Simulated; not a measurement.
# CH5BGe at 6 levels of theory: results, times and hardware

CH5BGe has 8 atoms, and is taken here as neutral and with spin multiplicity 1. A run at the CCSD(T)/def2-TZVPP level (180 basis functions) took 51 s, on 2 threads of an Arm Neoverse V2.

Neighbour distances include: B–Ge 1.91 Å, B–C 1.56 Å, Ge–H 1.82 Å, C–H 1.09 Å. Single points, computed with an electronic-structure code. Settings: def2-TZVPP (180 functions). Each one ran with 2 threads of an Arm Neoverse V2.
- PBE-D4: 2.0 s; energy −2142.53527 hartree
- r²SCAN-D4: 4.1 s; energy −2142.89260 hartree
- B3LYP-D4: 2.8 s; energy −2143.01143 hartree
- PBE0-D4: 2.8 s; energy −2142.60015 hartree, HOMO–LUMO gap 4.76 eV
- ωB97M-V: 9.0 s; energy −2142.78410 hartree
- CCSD(T) (11 frozen orbitals): 51 s; energy −2141.38209 hartree, correlation energy −0.58937 hartree

On like hardware and at like settings, r²SCAN-D4 took about 2.1 times as long as PBE-D4, ωB97M-V about 4.5 times and CCSD(T) about 25 times.

The CCSD(T) run was launched with `dft run in.yaml --threads 2 --pin off --events-out ev --progress --plain --max-ram 4352MiB`.

Each time is the wall time of a single run on a host shared with other jobs, which makes it rough. The times of the program are those of a development build of December 2026. Unless noted, its times include a search for a lower state from other starts. Results belong to these settings; their convergence is not shown here.
